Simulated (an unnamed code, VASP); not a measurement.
# Timings for SnSi6: PBE and r²SCAN

The system is a crystal of composition SnSi6. A run at the r²SCAN level (7 atoms, 6×6×6 k mesh) needed 3.9 min in VASP, with 1 MPI rank on an Intel Xeon.

Starting cell: 7 atoms, space group P-6m2, edges of 5.129, 5.129 and 5.994 Å, angles of 90°, 90° and 120°, 19.51 Å³ per atom. Relaxation of cell and atoms, run with the unnamed code. Settings: plane waves to 420 eV with PAW; a 4×4×3 k mesh; no spin polarisation; PBE. Result: relaxed volume 20.23 Å³/atom, no gap.

Another cell: 7 atoms, space group P6/mmm, edges of 5.374, 5.374 and 4.992 Å, angles of 90°, 90° and 120°, 17.84 Å³ per atom. Single point with forces, stress and fields on a grid, run with VASP 6.6.1. Settings: plane waves to 550 eV with PAW (Si, Sn_d); a 6×6×6 k mesh; no spin polarisation. r²SCAN took 3.9 min with 1 MPI rank on an Intel Xeon. Result: no gap, pressure −1.7 GPa.

The time of r²SCAN includes a first step with PBE, which took 60 s.

Each step of the r²SCAN run was launched with `mpirun -np 1 vasp_std > vasp.out`.

Times are wall-clock times, each measured once on a shared host, where other jobs can slow it. The unnamed code was a development build of December 2026. The results hold for the settings shown, and need not be converged.
